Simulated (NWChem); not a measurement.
# C2Cl2S: results and run times by method

C2Cl2S (SMILES S=C=C(Cl)Cl) has 5 atoms, and is taken here as neutral and with spin multiplicity 1. A run at the PBE0/def2-SVP level (82 basis functions) needed 22 s in NWChem, on 1 thread of an Intel Xeon Platinum 8375C (Ice Lake).

Neighbour distances: C–Cl 1.73 Å, C–S 1.55 Å, C–C 1.30 Å. Single points with forces, computed with NWChem 7.3.0. Settings: def2-SVP (82 functions). Hardware for each run: 1 thread of an Intel Xeon Platinum 8375C (Ice Lake).
- HF: 11 s; energy −1391.70165 hartree, HOMO–LUMO gap 9.63 eV, dipole 0.56 D
- PBE0: 22 s; energy −1393.72979 hartree

No cost ratio is given, since the runs differ in settings.

The PBE0 run was launched with `nwchem run.nw > run.out`.

Times are wall-clock times, each measured once on a host shared with other jobs, which makes it rough. Results belong to these settings; their convergence is not shown here.
